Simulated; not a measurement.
# BSi32C32 at 2 levels of theory: results, times and hardware

The system is a supercell of composition BSi32C32 with a charge of +4 per cell. A run at the HSE06 level (65 atoms, 1×1×1 shifted k mesh) finished in 5.2 min, on 7 threads of an Arm Neoverse V2. Every run below took under ten minutes.

Cell: 65 atoms, edges of 8.714 Å, angles of 90°, 10.18 Å³ per atom. Single point with forces, populations and analysis of states, run with an electronic-structure code. Settings: plane waves to 420 eV with PAW; a 1×1×1 shifted k mesh; spin-polarised; symmetry off. HSE06 took 5.2 min on 7 threads of an Arm Neoverse V2. Result: largest force 0.284 eV/Å.

At one k point in this cell, the results of HSE06 may be off.

Starting cell: 65 atoms, edges of 8.714 Å, angles of 90°, 10.18 Å³ per atom. Its atoms' positions may differ from those above. Relaxation of the atoms, computed with an electronic-structure code. Further output: populations. Settings: plane waves to 420 eV with PAW; a 1×1×1 shifted k mesh; spin-polarised; symmetry off. PBEsol took 79 s on 7 threads of an Arm Neoverse V2. Result: gap 0.06 eV, net moment 0.97 μB.

The HSE06 run was launched with `dft run in.yaml --threads 7 --pin off --max-ram 13300MiB --runs-dir r --events-out ev --progress --plain`.

Each time is the wall time of a single run on a host shared with other jobs, which makes it rough. The program was a development build of December 2026, and later builds may differ in speed. With spin, its times can include a search for a lower state. Gaps lie between the cell's highest filled and lowest empty level on the k mesh. The 1×1×1 mesh is coarse, and a denser one would cost more. The results hold for the settings shown, and need not be converged.
